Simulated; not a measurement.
# Zn4Te4 at 3 levels of theory: results, times and hardware

Zn4Te4 has 8 atoms, and is taken here as neutral and with spin multiplicity 1. A run at the PBE0-D4/def2-TZVP level (392 basis functions) took 55 s, on 4 threads of an Arm Neoverse V1, building on an earlier run. Every run below took under a minute.

Neighbour distances: Te–Te 2.86 to 2.89 Å, Zn–Te 2.60 to 3.23 Å, Zn–Zn 2.41 to 2.42 Å. Single points, run with an electronic-structure code. Settings: def2-TZVP (392 functions); no search from other starts; core potential; started from an earlier run. Each one ran with 4 threads of an Arm Neoverse V1.
- PBE-D4 (also forces): 21 s; energy −8188.88103 hartree, HOMO–LUMO gap 1.57 eV, dipole 0.10 D
- r²SCAN-D4: 38 s; energy −8190.30480 hartree, HOMO–LUMO gap 1.74 eV
- PBE0-D4: 55 s; energy −8189.00643 hartree, HOMO–LUMO gap 2.84 eV

No ratio to PBE-D4 is drawn for r²SCAN-D4 or PBE0-D4, since the runs differ in settings.

The PBE0-D4 run was launched with `dft run in.yaml --threads 4 --pin off --events-out ev --progress --plain --max-ram 6963MiB`.

Times are wall-clock times, each measured once on a host shared with other jobs, which makes it rough. The program was a development build of December 2026, and later builds may differ in speed. The results hold for the settings shown, and need not be converged.
